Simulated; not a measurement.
What HF and r²SCAN cost for CH2AlCuGe

CH2AlCuGe (SMILES [Cu][Al]1[CH2][Ge]1) has 6 atoms, and is taken here as neutral and with spin multiplicity 3, which need not be its ground state. A run at the r²SCAN-D4/def2-SVP level (105 basis functions) finished in 6.0 s, on 2 threads of an Arm Neoverse V2. Every run below took under a minute.

Neighbour distances include: Al–Ge 2.41 Å, Cu–Al 2.35 Å, Ge–C 2.13 Å, Al–C 1.98 Å. Single points, computed with an electronic-structure code. Settings: unrestricted. Hardware for each run: 2 threads of an Arm Neoverse V2.

Method     Basis                     Energy (hartree)  Wall time  Notes
r²SCAN-D4  def2-SVP (105 functions)  −3998.52204       6.0 s      no search from other starts
HF         STO-3G (52 functions)     −3949.74345       44 s

No cost ratio is given, since the runs differ in settings. ⟨S²⟩ of the unrestricted determinant reaches 4.95, against 2.00 for a pure spin state.

The r²SCAN-D4/def2-SVP run was launched with:
    dft run input.yaml --threads 2 --pin off --max-ram 4350MiB --events-out events.jsonl --progress --plain --runs-dir runs

Each time is the wall time of a single run on a shared host, where other jobs can slow it. The times of the program are those of a development build of December 2026. Unless noted, its times include a search for a lower state from other starts. Results belong to these settings; their convergence is not shown here.
